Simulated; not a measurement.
# How long does r²SCAN take for Sn10O20?

The system is a slab of composition Sn10O20. A run at the r²SCAN level (30 atoms, 4×6×1 k mesh) finished in 4.6 min, on 4 threads of an Intel Xeon at 2.6 GHz (Ice Lake). Every run below took under five minutes.

Cell: 30 atoms, edges of 5.749, 4.768 and 28.344 Å, angles of 90°. Single points with forces, run with an electronic-structure code. Settings: no spin polarisation. Each one ran with 4 threads of an Intel Xeon at 2.6 GHz (Ice Lake).
- PBEsol (plane waves to 420 eV with PAW (an earlier set); 2×4×1 mesh): 58 s; gap 0.77 eV, largest force 0.045 eV/Å
- r²SCAN (plane waves to 500 eV with PAW (an earlier set); 4×6×1 mesh): 4.6 min; gap 1.29 eV, largest force 0.252 eV/Å

No ratio is drawn from the two times, since the runs differ in settings.

The r²SCAN run was launched with `dft run input.yaml --threads 4 --pin off --max-ram 6144MiB --backend cpu --events-out ev --progress --plain --runs-dir out`.

Each time is the wall time of a single run on a shared host, where other jobs can slow it. The times of the program are those of a development build of December 2026. Gaps lie between the cell's highest filled and lowest empty level on the k mesh. The results hold for the settings shown, and need not be converged.
